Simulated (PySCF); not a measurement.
# C8H12: results and run times by method

C8H12 (SMILES C=CC=CC(C)C=C) has 20 atoms, and is taken here as neutral and with spin multiplicity 1. An NMR calculation at the PBE0/pcSseg-1 level (196 basis functions) took 48 s in PySCF, on 1 thread of an Arm Neoverse N1. Every run below took under a minute.

Neighbour distances: C–C 1.32 to 1.53 Å, C–H 1.08 to 1.09 Å. NMR calculations with field gradients, run with PySCF 2.14.0 (with in-house routines). Settings: density fitting. Each one ran with 1 thread of an Arm Neoverse N1.

| Method | Basis | Mean C shielding (ppm) | Mean H shielding (ppm) | HOMO–LUMO gap (eV) | Wall time |
| --- | --- | --- | --- | --- | --- |
| HSE06 | STO-3G (52 functions) | 147.5 | 28.82 | 5.97 | 20 s |
| PBE0 | pcSseg-1 (196 functions) | 77.9 | 27.27 | 5.76 | 48 s |

No ratio is drawn from the two times, since the runs differ in settings.

Times are wall-clock times, each measured once on a host shared with other jobs, which makes it rough. The results hold for the settings shown, and need not be converged.
